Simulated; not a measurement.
Timings for C4H6F8O3Ru: r²SCAN, PBE0 and more

C4H6F8O3Ru (SMILES [OH][Ru](<-[OH2])(<-[OH2])([F])([C](F)=C(F)F)[C](F)(F)C(F)F) has 22 atoms, and is taken here as neutral and with spin multiplicity 1. A run at the PBE0-D4/def2-TZVP level (541 basis functions) took 10 s, on 8 threads of an Intel Xeon 6975P-C (Granite Rapids). Every run below took under a minute.

Neighbour distances include: Ru–F 1.91 Å, Ru–O 1.85 to 2.30 Å, Ru–C 2.01 to 2.02 Å, C–F 1.33 to 1.37 Å. Single points, computed with an electronic-structure code. Hardware for each run: 8 threads of an Intel Xeon 6975P-C (Granite Rapids).

Method     Basis                     Energy (hartree)  HOMO–LUMO gap (eV)  Wall time  Notes
r²SCAN-D4  def2-SVP (271 functions)  −1273.95877       0.47                2.4 s      no search from other starts; core potential
HF         STO-3G (108 functions)    −5556.61750       –                   2.4 s

No cost ratio is given, since the runs differ in settings.

Another geometry was used too. Neighbour distances include: Ru–F 1.99 Å, Ru–O 1.87 to 2.31 Å, Ru–C 1.92 to 2.01 Å, C–F 1.31 to 1.41 Å. Single point, run with an electronic-structure code. Settings: def2-TZVP (541 functions); core potential. PBE0-D4 took 10 s on 8 threads of an Intel Xeon 6975P-C (Granite Rapids). Result: energy −1274.70636 hartree.

The PBE0-D4/def2-TZVP run was launched with:
    dft run input.yaml --threads 8 --pin off --max-ram 27840MiB --events-out events.jsonl --progress --plain --runs-dir runs

Times are wall-clock times, each measured once on a host shared with other jobs, which makes it rough. The times of the program are those of a development build of December 2026. Unless noted, its times include a search for a lower state from other starts. The results hold for the settings shown, and need not be converged.
